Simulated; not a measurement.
# What PBE and CCSD(T) cost for PH3

PH3 has 4 atoms, and is taken here with a charge of −1 and with spin multiplicity 2. A run at the CCSD(T)/def2-TZVPP level (84 basis functions) took 4.5 s, on 1 thread of an Arm Neoverse V1. Every run below took under ten seconds.

Neighbour distances: P–H 1.44 Å. No bond of normal length joins PH2 and H, which come within 2.32 Å. Single points, computed with an electronic-structure code. Settings: def2-TZVPP (84 functions); unrestricted. Each run used 1 thread of an Arm Neoverse V1.

| Method | Energy (hartree) | Correlation energy (hartree) | Wall time | Notes |
| --- | --- | --- | --- | --- |
| BLYP | −343.07221 | – | 1.1 s |  |
| PBE | −342.91392 | – | 1.0 s |  |
| r²SCAN | −343.05118 | – | 2.4 s |  |
| HF | −342.38478 | – | 0.42 s |  |
| B3LYP | −343.10697 | – | 1.1 s |  |
| PBE0-D4 | −342.94546 | – | 1.1 s |  |
| ωB97M-V | −343.03612 | – | 5.1 s |  |
| B2PLYP | −342.94300 | – | 2.3 s | 5 frozen orbitals |
| MP2 | −342.56686 | −0.18208 | 0.56 s | 5 frozen orbitals |
| RPA@PBE | −342.73222 | −0.36528 | 1.6 s | 5 frozen orbitals |
| CCSD(T) | −342.60506 | −0.22028 | 4.5 s | 5 frozen orbitals |

No ratio to PBE is drawn for the higher levels, because of different settings or searches for a lower state. MP2 gives 83 % of the correlation energy of CCSD(T).

The CCSD(T) run was launched with `dft run job.yaml --threads 1 --pin off --max-ram 3480MiB --events-out events.jsonl --progress --plain --runs-dir runs`.

Each time is the wall time of a single run on a host shared with other jobs, which makes it rough. The program was a development build of December 2026, and later builds may differ in speed. Unless noted, its times include a search for a lower state from other starts. Results belong to these settings; their convergence is not shown here.
